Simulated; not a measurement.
# Timings for C10H12NiP2: PBE, PBE0 and more

C10H12NiP2 has 25 atoms, and is taken here with a charge of +1 and with spin multiplicity 2. A run at the PBE0-D4/def2-SVP level (267 basis functions) needed 34 s, on 6 threads of an Intel Xeon at 2.7 GHz. Every run below took under a minute.

Neighbour distances include: Ni–P 2.10 Å, C–P 1.75 Å, C–C 1.40 to 1.41 Å, Ni–H 1.58 Å. Single points, computed with an electronic-structure code. Settings: def2-SVP (267 functions); unrestricted; no search from other starts. Hardware for each run: 6 threads of an Intel Xeon at 2.7 GHz.
- PBE-D4 (started from an earlier run): 12 s; energy −2577.36557 hartree
- r²SCAN-D4 (started from an earlier run): 20 s; energy −2578.10348 hartree
- PBE0-D4: 34 s; energy −2577.43806 hartree

No ratio to PBE-D4 is drawn for r²SCAN-D4 or PBE0-D4, because of different settings or a start from an earlier run.

The PBE0-D4 run was launched with `dft run in.yaml --threads 6 --pin off --events-out ev --progress --plain --max-ram 7833MiB`.

Each time is the wall time of a single run on a host shared with other jobs, which makes it rough. The program was a development build of December 2026, and later builds may differ in speed. Results belong to these settings; their convergence is not shown here.
